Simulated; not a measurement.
# C2H5O at 6 levels of theory: results, times and hardware

C2H5O has 8 atoms, and is taken here as neutral and with spin multiplicity 2. A run at the CCSD(T)/def2-TZVPP level (163 basis functions) finished in 1.9 min, on 2 threads of an Arm Neoverse V1. Every run below took under five minutes.

Neighbour distances: C–C 1.46 Å, O–H 0.96 Å, C–H 1.10 Å. No bond of normal length joins C2H3 and H2O, which come within 2.07 Å. Single points, run with an electronic-structure code. Settings: def2-TZVPP (163 functions); unrestricted. Each run used 2 threads of an Arm Neoverse V1.

| Method | Energy (hartree) | Correlation energy (hartree) | Wall time | Notes |
| --- | --- | --- | --- | --- |
| PBE-D4 | −154.13718 | – | 2.8 s |  |
| r²SCAN-D4 | −154.23953 | – | 7.0 s |  |
| B3LYP-D4 | −154.33995 | – | 3.5 s |  |
| PBE0-D4 | −154.14569 | – | 3.6 s |  |
| ωB97M-V | −154.25326 | – | 12 s |  |
| CCSD(T) | −154.02027 | −0.60808 | 1.9 min | 3 frozen orbitals |

No ratio to PBE-D4 is drawn for the higher levels, because of different settings or searches for a lower state.

The CCSD(T) run was launched with `dft run in.yaml --threads 2 --pin off --events-out ev --progress --plain --max-ram 4352MiB`.

Each time is the wall time of a single run on a host shared with other jobs, which makes it rough. The times of the program are those of a development build of December 2026. Unless noted, its times include a search for a lower state from other starts. The results hold for the settings shown, and need not be converged.
